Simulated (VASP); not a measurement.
# What LDA and r²SCAN cost for K2AlCPO7

The system is a periodic cell of composition K2AlCPO7. A run at the r²SCAN level (24 atoms, 4×4×3 k mesh) took 4.7 min in VASP, on one NVIDIA H100 GPU and 4 MPI ranks on an AMD EPYC 7R13 (Zen 3).

Cell: 24 atoms, space group P2_1/m, edges of 5.405, 6.519 and 9.501 Å, angles of 90°, 90.2° and 90°, 13.95 Å³ per atom. Single points with forces, stress and field gradients, computed with VASP 6.6.1. Settings: a 4×4×3 k mesh; no spin polarisation.
- LDA (plane waves to 520 eV with PAW (Al, C, K_sv, O, P)): 10 min with 1 MPI rank on an Intel Xeon Platinum 8559C (Emerald Rapids); gap 4.94 eV, pressure −2.5 GPa, largest force 0.187 eV/Å
- r²SCAN (plane waves to 580 eV with PAW (Al, C, K_sv, O, P)): 4.7 min on one NVIDIA H100 GPU and 4 MPI ranks on an AMD EPYC 7R13 (Zen 3); gap 5.81 eV, pressure 0.1 GPa, largest force 0.015 eV/Å

No ratio is drawn from the two times, since the runs differ in hardware and settings. The time of r²SCAN includes a first step with PBE, which took 2.4 min.

Each step of the r²SCAN run was launched with `mpirun -np 4 vasp_std > vasp.out`.

Times are wall-clock times, each measured once on a host shared with other jobs, which makes it rough. Other jobs may have used the GPU too. Gaps are read on the k mesh, which can miss the band edges. The results hold for the settings shown, and need not be converged.
